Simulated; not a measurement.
# Timings for BPH6O3: HF and r²SCAN

BPH6O3 (SMILES O=[PH3].OBO) has 11 atoms, and is taken here as neutral and with spin multiplicity 1. A run at the r²SCAN-D4/def2-SVP level (104 basis functions) took 1.4 s, on 2 threads of an Arm Neoverse V2. Every run below took under ten seconds.

Neighbour distances include: P–O 1.46 Å, B–O 1.34 to 1.36 Å, P–H 1.38 to 1.39 Å, O–H 0.96 Å. No bond of normal length joins BH3O2 and PH3O, which come within 2.30 Å. Single points, run with an electronic-structure code. Each one ran with 2 threads of an Arm Neoverse V2.

| Method | Basis | Energy (hartree) | HOMO–LUMO gap (eV) | Wall time | Notes |
| --- | --- | --- | --- | --- | --- |
| r²SCAN-D4 | def2-SVP (104 functions) | −595.09323 | 6.88 | 1.4 s | no search from other starts |
| HF | STO-3G (35 functions) | −586.21473 | – | 0.12 s |  |

No ratio is drawn from the two times, since the runs differ in settings.

The r²SCAN-D4/def2-SVP run was launched with `dft run input.yaml --threads 2 --pin off --max-ram 5220MiB --events-out events.jsonl --progress --plain --runs-dir runs`.

Times are wall-clock times, each measured once on a host shared with other jobs, which makes it rough. The program was a development build of December 2026, and later builds may differ in speed. Unless noted, its times include a search for a lower state from other starts. Results belong to these settings; their convergence is not shown here.
